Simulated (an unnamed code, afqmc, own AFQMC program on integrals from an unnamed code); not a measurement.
# How long does CCSDT(Q) take for AlSiH3?

AlSiH3 has 5 atoms, and is taken here as neutral and with spin multiplicity 3, which need not be its ground state. A run at the CCSDT(Q)/cc-pVDZ level (51 basis functions) finished in 50 s in the unnamed code, on 1 thread of an Intel Xeon Platinum 8488C (Sapphire Rapids). Every run below took under five minutes.

Neighbour distances: Si–H 1.44 Å, Al–H 1.59 Å. No bond of normal length joins AlH2 and SiH, which come within 2.43 Å. The geometry need not be a minimum. Single points, run with the unnamed code.

| Method | Basis | Energy (hartree) | Correlation energy (hartree) | Wall time | Hardware | Notes |
| --- | --- | --- | --- | --- | --- | --- |
| PBE | cc-pVDZ (51 functions) | −533.23673 | – | 13 s | 1 thread, Intel Xeon Platinum 8488C (Sapphire Rapids) | unrestricted |
| r²SCAN | cc-pVDZ (51 functions) | −533.46936 | – | 32 s | 1 thread, Intel Xeon Platinum 8488C (Sapphire Rapids) | unrestricted |
| HF | cc-pVDZ (51 functions) | −532.43560 | – | 6.0 s | 1 thread, Intel Xeon Platinum 8488C (Sapphire Rapids) | unrestricted |
| B3LYP | cc-pVDZ (51 functions) | −533.57691 | – | 18 s | 1 thread, Intel Xeon Platinum 8488C (Sapphire Rapids) | unrestricted |
| PBE0 | cc-pVDZ (51 functions) | −533.28730 | – | 17 s | 1 thread, Intel Xeon Platinum 8488C (Sapphire Rapids) | unrestricted |
| ωB97M-V | cc-pVDZ (51 functions) | −533.47526 | – | 38 s | 1 thread, Intel Xeon Platinum 8488C (Sapphire Rapids) | unrestricted |
| B2PLYP | cc-pVDZ (51 functions) | −533.27646 | – | 14 s | 1 thread, Intel Xeon Platinum 8488C (Sapphire Rapids) | 10 frozen orbitals; unrestricted |
| MP2 | cc-pVDZ (51 functions) | −532.54770 | −0.14479 | 0.36 s | 1 thread, Intel Xeon Platinum 8488C (Sapphire Rapids) | 10 frozen orbitals; restricted open-shell; no search from other starts |
| RPA@PBE | cc-pVDZ (51 functions) | −532.72604 | −0.33766 | 14 s | 1 thread, Intel Xeon Platinum 8488C (Sapphire Rapids) | 10 frozen orbitals; unrestricted |
| SC-NEVPT2(4,4) | cc-pVDZ (51 functions) | −532.56629 | – | 8.0 s | 1 thread, Intel Xeon Platinum 8488C (Sapphire Rapids) | frozen core; restricted open-shell |
| CCSD(T) | cc-pVDZ (51 functions) | −532.60874 | −0.17857 | 19 s | 1 thread, Intel Xeon Platinum 8488C (Sapphire Rapids) | 10 frozen orbitals; restricted open-shell |
| CCSD(T) | cc-pVTZ (110 functions) | −532.66099 | −0.21081 | 25 s | 1 × NVIDIA H100 + 2 threads, AMD EPYC 7R13 (Zen 3) | 10 frozen orbitals; restricted open-shell; also forces |
| CCSDT(Q) | cc-pVDZ (51 functions) | −532.60993 | −0.17976 | 50 s | 1 thread, Intel Xeon Platinum 8488C (Sapphire Rapids) | 10 frozen orbitals; restricted open-shell |

No ratio to PBE/cc-pVDZ is drawn for the higher levels, because of different hardware or settings or searches for a lower state. CCSDT(Q)/cc-pVDZ lies 1.19 millihartree below CCSD(T)/cc-pVDZ. A busy host probably lengthened the run of CCSD(T)/cc-pVTZ.

Another geometry was used too. Neighbour distances: Si–H 1.58 Å, Al–H 1.59 Å. No bond of normal length joins AlH2 and SiH, which come within 1.93 Å. The geometry need not be a minimum. Single point, computed with afqmc (an in-house AFQMC program). Settings: cc-pVTZ (110 functions); unrestricted; 10 correlated electrons; integrals made beforehand. AFQMC/HF (phaseless, with the HF trial state; statistical error 0.96 millihartree) result: energy −532.69994 hartree.

The CCSDT(Q)/cc-pVDZ run was launched with `dft run in.yaml --threads 1 --pin off --events-out ev --progress --plain --max-ram 2393MiB`.

Each time is the wall time of a single run on a shared host, where other jobs can slow it. Other jobs may have used the GPU too. The unnamed code was a development build of December 2026, and later builds may differ in speed. Unless noted, its times include a search for a lower state from other starts. Results belong to these settings; their convergence is not shown here.
